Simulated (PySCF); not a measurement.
The cost of calculations on C11H14S

C11H14S (SMILES CC(C)c1ccc2c(c1)CC2S) has 26 atoms, and is taken here as neutral and with spin multiplicity 1. An NMR calculation at the PBE0/6-31G* level (200 basis functions) needed 51 s in PySCF, on 1 thread of an Arm Neoverse V1. Every run below took under a minute.

Neighbour distances: C–S 1.83 Å, C–C 1.37 to 1.55 Å, S–H 1.33 Å, C–H 1.08 to 1.10 Å. NMR calculations, run with PySCF 2.14.0 (with in-house routines). Settings: 6-31G* (200 functions); density fitting. Each run used 1 thread of an Arm Neoverse V1.

Method  Mean C shielding (ppm)  Mean H shielding (ppm)  HOMO–LUMO gap (eV)  Wall time
LDA     108.0                   28.63                   4.09                51 s
PBE0    111.4                   29.18                   6.25                51 s

No cost ratio is given, since the runs differ in settings.

Each time is the wall time of a single run on a shared host, where other jobs can slow it. The results hold for the settings shown, and need not be converged.
